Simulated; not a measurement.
# What r²SCAN and CCSD(T) cost for C3H8ClNSi2

C3H8ClNSi2 (SMILES CC1=C[SiH](Cl)[SiH]1N) has 15 atoms, and is taken here as neutral and with spin multiplicity 1. A run at the CCSD(T)/def2-SVP level (150 basis functions) took 50 s, on 2 threads of an Intel Xeon at 2.7 GHz. Every run below took under a minute.

Neighbour distances include: Si–Cl 2.09 Å, Si–Si 2.34 Å, Si–N 1.73 Å, Si–C 1.87 to 1.90 Å. Single points, computed with an electronic-structure code. Each run used 2 threads of an Intel Xeon at 2.7 GHz.
- MP2 (def2-TZVPP, 362 functions; 19 frozen orbitals): 26 s; energy −1211.36327 hartree, correlation energy −1.12377 hartree
- CCSD(T) (def2-SVP, 150 functions; 19 frozen orbitals): 50 s; energy −1210.66820 hartree, correlation energy −0.99407 hartree

No cost ratio is given, since the runs differ in settings.

Another geometry was used too. Neighbour distances include: Si–Cl 2.04 Å, Si–Si 2.33 Å, Si–N 1.73 Å, Si–C 1.90 to 1.93 Å. Single point, computed with an electronic-structure code. Settings: def2-SVP (150 functions); no search from other starts. r²SCAN-D4 took 4.8 s on 2 threads of an Intel Xeon at 2.7 GHz. Result: energy −1212.48247 hartree, HOMO–LUMO gap 4.80 eV.

The CCSD(T)/def2-SVP run was launched with `dft run input.yaml --threads 2 --pin off --max-ram 5220MiB --events-out events.jsonl --progress --plain --runs-dir runs`.

Times are wall-clock times, each measured once on a shared host, where other jobs can slow it. The times of the program are those of a development build of December 2026. Unless noted, its times include a search for a lower state from other starts. Results belong to these settings; their convergence is not shown here.
